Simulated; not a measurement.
# The cost of calculations on Y4OsBr4

The system is a crystal of composition Y4OsBr4. A run at the HSE06 level (18 atoms, 2×2×2 k mesh) needed 99 s, on one NVIDIA H100 GPU and 4 threads of an AMD EPYC 7R13 (Zen 3). Every run below took under five minutes.

Cell: 18 atoms, space group C2/c, edges of 8.890, 8.890 and 6.595 Å, angles of 90.6°, 90.6° and 89.2°, 28.95 Å³ per atom. Single points with forces, stress and bands on a path, computed with an electronic-structure code. Settings: no spin polarisation. Each one ran with one NVIDIA H100 GPU and 4 threads of an AMD EPYC 7R13 (Zen 3).

| Method | Basis | k mesh | Gap (eV) | Pressure (GPa) | Largest force (eV/Å) | Wall time | Notes |
| --- | --- | --- | --- | --- | --- | --- | --- |
| PBE | PAW, 420 eV | 4×4×4 | 0.71 | 0.6 | 0.054 | 23 s |  |
| r²SCAN | PAW, 500 eV | 4×4×4 | 0.94 | 0.0 | 0.002 | 11 s | also fields on a grid |
| HSE06 | PAW, 420 eV | 2×2×2 | 1.34 | −0.2 | 0.110 | 99 s |  |
| PBE0 | PAW, 420 eV | 2×2×2 | 2.04 | −0.2 | 0.107 | 2.1 min |  |

No ratio to PBE is drawn for r²SCAN, HSE06 or PBE0, since the runs differ in settings.

Starting cell: 18 atoms, space group C2/c, edges of 8.980, 8.980 and 6.572 Å, angles of 90.5°, 90.5° and 89.2°, 29.44 Å³ per atom. Relaxation of cell and atoms, run with an electronic-structure code. Settings: plane waves to 500 eV with PAW; a 4×4×4 k mesh; no spin polarisation. r²SCAN took 56 s on one NVIDIA H100 GPU and 4 threads of an AMD EPYC 7R13 (Zen 3). Result: relaxed volume 28.95 Å³/atom, gap 0.94 eV.

Each time is the wall time of a single run on a host shared with other jobs, which makes it rough. Other jobs may have used the GPU too. The program was a development build of December 2026, and later builds may differ in speed. Gaps are read on the k mesh, which can miss the band edges. The results hold for the settings shown, and need not be converged.
